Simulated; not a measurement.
# How long does r²SCAN take for CH5NNaS?

CH5NNaS (SMILES C[SH+][NH][Na]) has 9 atoms, and is taken here with a charge of +1 and with spin multiplicity 1. A run at the r²SCAN-D4/def2-SVP level (86 basis functions) needed 4.5 s, on 2 threads of an AMD EPYC (Zen 3).

Neighbour distances include: N–S 1.59 Å, C–S 1.82 Å, Na–N 2.15 Å, S–H 1.39 Å. Single points, run with an electronic-structure code. Each run used 2 threads of an AMD EPYC (Zen 3).
- r²SCAN-D4 (def2-SVP, 86 functions; no search from other starts): 4.5 s; energy −655.74864 hartree
- HF (STO-3G, 33 functions): 0.82 s; energy −646.93080 hartree

No cost ratio is given, since the runs differ in settings.

The r²SCAN-D4/def2-SVP run was launched with `dft run input.yaml --threads 2 --pin off --max-ram 4350MiB --events-out events.jsonl --progress --plain --runs-dir runs`.

Each time is the wall time of a single run on a host shared with other jobs, which makes it rough. The program was a development build of December 2026, and later builds may differ in speed. Unless noted, its times include a search for a lower state from other starts. Results belong to these settings; their convergence is not shown here.
